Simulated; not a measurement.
# How long does CCSD(T) take for CH8AlNSi2?

CH8AlNSi2 (SMILES [SiH3][SiH2][N]1[CH2][AlH]1) has 13 atoms, and is taken here as neutral and with spin multiplicity 1. A run at the CCSD(T)/def2-TZVPP level (300 basis functions) took 2.9 min, on 4 threads of an Arm Neoverse V2.

Neighbour distances include: Si–Si 2.35 Å, Si–N 1.71 Å, Al–N 1.74 Å, Al–C 1.90 Å. Single points, computed with an electronic-structure code. Hardware for each run: 4 threads of an Arm Neoverse V2.

| Method | Basis | Energy (hartree) | Correlation energy (hartree) | HOMO–LUMO gap (eV) | Dipole (D) | Wall time | Notes |
| --- | --- | --- | --- | --- | --- | --- | --- |
| PBE-D4 | def2-TZVPP (300 functions) | −918.56082 | – | 3.61 | 2.43 | 3.0 s | also forces |
| r²SCAN-D4 | def2-TZVPP (300 functions) | −918.98342 | – | 4.14 | 2.57 | 6.0 s | also forces |
| PBE0-D4 | def2-TZVPP (300 functions) | −918.65100 | – | 5.49 | – | 3.8 s |  |
| ωB97M-V | def2-TZVPP (300 functions) | −919.00424 | – | 9.18 | 2.79 | 14 s | also forces |
| ωB97X-V | def2-TZVPP (300 functions) | −918.95892 | – | 9.61 | – | 9.5 s |  |
| B2PLYP | def2-TZVPP (300 functions) | −918.67443 | – | – | – | 6.5 s | 17 frozen orbitals |
| MP2 | def2-QZVPP (564 functions) | −917.57546 | −0.75236 | – | – | 25 s | 17 frozen orbitals |
| CCSD(T) | def2-TZVPP (300 functions) | −917.58894 | −0.79574 | – | – | 2.9 min | 17 frozen orbitals |

On like hardware and at like settings, r²SCAN-D4/def2-TZVPP took about 2.0 times as long as PBE-D4/def2-TZVPP, and ωB97M-V/def2-TZVPP about 4.7 times. No ratio to PBE-D4/def2-TZVPP is drawn for the other higher levels, since the runs differ in settings.

The CCSD(T)/def2-TZVPP run was launched with `dft run in.yaml --threads 4 --pin off --events-out ev --progress --plain --max-ram 10444MiB`.

Times are wall-clock times, each measured once on a shared host, where other jobs can slow it. The program was a development build of December 2026, and later builds may differ in speed. Unless noted, its times include a search for a lower state from other starts. The results hold for the settings shown, and need not be converged.
